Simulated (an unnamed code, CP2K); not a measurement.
# How long does r²SCAN take for BaCoSO?

The system is a crystal of composition BaCoSO. A run at the r²SCAN level (8 atoms, 5×5×4 k mesh) needed 5.0 min in CP2K, on 1 thread of an Arm Neoverse V2.

Starting cell: 16 atoms, space group Cmcm, edges of 8.071, 6.765 and 6.180 Å, angles of 90°, 90° and 72.6°, 20.13 Å³ per atom. Relaxation of cell and atoms, run with the unnamed code. Further output: populations and fields on a grid. Settings: plane waves to 420 eV with PAW; a 4×6×5 k mesh; spin-polarised; PBE+U (U = 6 eV on Co). Result: relaxed volume 20.14 Å³/atom, gap 2.67 eV.

Another cell: 8 atoms, space group Cmcm, edges of 6.765, 6.765 and 6.180 Å, angles of 90°, 90° and 145.3°, 20.13 Å³ per atom. Single point with forces and stress, computed with CP2K 2026.2. Settings: Gaussian basis TZVP-MOLOPT-SCAN-GTH; a 5×5×4 k mesh; no spin polarisation. r²SCAN took 5.0 min on 1 thread of an Arm Neoverse V2. Result: no gap, pressure −7.6 GPa, largest force 1.397 eV/Å.

The forces show that the atoms are well away from equilibrium.

The r²SCAN run was launched with `OMP_NUM_THREADS=1 cp2k.psmp -i bacoso_scf.inp -o bacoso_scf.out`.

Each time is the wall time of a single run on a host shared with other jobs, which makes it rough. Gaps are read on the k mesh, which can miss the band edges. Some runs may not have reached the lowest state. The results hold for the settings shown, and need not be converged.
